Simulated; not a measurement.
# What PBE and r²SCAN cost for MgGa63As63

The system is a supercell of composition MgGa63As63 with a charge of +1 per cell. A run at the r²SCAN level (127 atoms, 2×2×2 shifted k mesh) finished in 76 s, on one NVIDIA H100 GPU and 4 threads of an AMD EPYC 7R13 (Zen 3). Every run below took under five minutes.

Cell: 127 atoms, edges of 16.023 Å, angles of 60°, 22.90 Å³ per atom. Single points with forces, computed with an electronic-structure code. Settings: spin-polarised; total moment held. Each run used one NVIDIA H100 GPU and 4 threads of an AMD EPYC 7R13 (Zen 3).
- PBE (plane waves to 420 eV with PAW (an earlier set); 1×1×1 mesh; started from an earlier run): 7.0 s; no gap, largest force 0.083 eV/Å, net moment 1.00 μB
- r²SCAN (plane waves to 500 eV with PAW (an earlier set); 2×2×2 shifted mesh): 76 s; no gap, largest force 0.218 eV/Å, net moment 1.00 μB

No cost ratio is given, since the runs differ in settings.

Each time is the wall time of a single run on a shared host, where other jobs can slow it. Other jobs may have used the GPU too. The times of the program are those of a development build of December 2026. With spin, its times can include a search for a lower state. The 1×1×1 mesh is coarse, and a denser one would cost more. Results belong to these settings; their convergence is not shown here.
